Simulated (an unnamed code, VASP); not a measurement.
# Si23C24N at 2 levels of theory: results, times and hardware

The system is a supercell of composition Si23C24N with a charge of +1 per cell. A run at the r²SCAN level (48 atoms, 4×3×2 k mesh) finished in 7.1 min in VASP, on one NVIDIA H100 GPU and 4 MPI ranks on an AMD EPYC 7R13 (Zen 3).

Cell: 48 atoms, edges of 6.152, 9.228 and 10.096 Å, angles of 90°, 90° and 120°, 10.34 Å³ per atom. Single point with forces, stress and field gradients, computed with VASP 6.6.1. Settings: plane waves to 580 eV with PAW (C, N, Si); a 4×3×2 k mesh; no spin polarisation. r²SCAN took 7.1 min on one NVIDIA H100 GPU and 4 MPI ranks on an AMD EPYC 7R13 (Zen 3). Result: largest force 0.287 eV/Å.

The time of r²SCAN includes a first step with PBE, which took 3.3 min.

Starting cell: 48 atoms, edges of 6.152, 9.228 and 10.096 Å, angles of 90°, 90° and 120°, 10.34 Å³ per atom. Its atoms' positions may differ from those above. Relaxation of the atoms, computed with the unnamed code. Further output: populations and field gradients. Settings: plane waves to 420 eV with PAW; a 4×3×2 k mesh; no spin polarisation. PBE result: gap 1.18 eV.

Each step of the r²SCAN run was launched with `mpirun -np 4 vasp_std > vasp.out`.

Each time is the wall time of a single run on a shared host, where other jobs can slow it. Other jobs may have used the GPU too. The unnamed code was a development build of December 2026. Gaps lie between the cell's highest filled and lowest empty level on the k mesh. The results hold for the settings shown, and need not be converged.
